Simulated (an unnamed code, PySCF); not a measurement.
C4H9BS2: results and run times by method

C4H9BS2 (SMILES CC1CSBCS1) has 16 atoms, and is taken here as neutral and with spin multiplicity 1. An NMR calculation at the PBE0/pcSseg-1 level (178 basis functions) finished in PySCF, on 1 thread of an Arm Neoverse N1.

Neighbour distances include: C–S 1.83 to 1.85 Å, B–S 1.75 Å, C–C 1.52 Å, B–C 1.57 Å. Single points, computed with the unnamed code. Each run used 4 threads of an Arm Neoverse V2.

Method     Basis                     Energy (hartree)  Wall time  Notes
r²SCAN-D4  def2-SVP (151 functions)  −978.55628        2.2 s      no search from other starts
HF         STO-3G (52 functions)     −965.65916        0.20 s

No cost ratio is given, since the runs differ in settings.

Another geometry was used too. Neighbour distances include: C–S 1.83 to 1.84 Å, B–S 1.75 Å, C–C 1.52 Å, B–C 1.58 Å. NMR calculation with field gradients, run with PySCF 2.14.0 (with in-house routines). Settings: pcSseg-1 (178 functions); density fitting; PBE0. Result: mean C shielding 151.8 ppm, mean H shielding 28.95 ppm, HOMO–LUMO gap 5.52 eV.

The r²SCAN-D4/def2-SVP run was launched with:
    dft run input.yaml --threads 4 --pin off --max-ram 7830MiB --events-out events.jsonl --progress --plain --runs-dir runs

Each time is the wall time of a single run on a host shared with other jobs, which makes it rough. The times of the unnamed code are those of a development build of December 2026. Unless noted, its times include a search for a lower state from other starts. The results hold for the settings shown, and need not be converged.
